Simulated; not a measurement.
How long does HSE06 take for Ta7NO20?

The system is a supercell of composition Ta7NO20 with a charge of −1 per cell. A run at the HSE06 level (28 atoms, 1×1×1 shifted k mesh) finished in 77 s, on 8 threads of an Arm Neoverse V2, building on an earlier run. Every run below took under five minutes.

Cell: 28 atoms, edges of 12.505, 6.727 and 13.272 Å, angles of 68.6°, 30.1° and 81.3°, 17.42 Å³ per atom. Single points with forces, run with an electronic-structure code. Settings: a 1×1×1 shifted k mesh; spin-polarised; total moment held. Hardware for each run: 8 threads of an Arm Neoverse V2.

Method  Basis                         Gap (eV)  Largest force (eV/Å)  Net moment (μB)  Wall time  Notes
PBEsol  PAW (an earlier set), 550 eV  1.00      0.033                 1.00             8.8 s
r²SCAN  PAW (an earlier set), 500 eV  1.45      0.367                 1.00             15 s
HSE06   PAW (an earlier set), 420 eV  2.62      1.610                 1.00             77 s       started from an earlier run; also populations, field gradients and analysis of states

No ratio to PBEsol is drawn for r²SCAN or HSE06, since the runs differ in settings.

The HSE06 run was launched with:
    dft run input.yaml --threads 8 --pin off --max-ram 19783MiB --backend cpu --events-out ev --progress --plain --runs-dir out

Each time is the wall time of a single run on a shared host, where other jobs can slow it. The times of the program are those of a development build of December 2026. With spin, its times can include a search for a lower state. Gaps lie between the cell's highest filled and lowest empty level on the k mesh. The 1×1×1 mesh is coarse, and a denser one would cost more. Results belong to these settings; their convergence is not shown here.
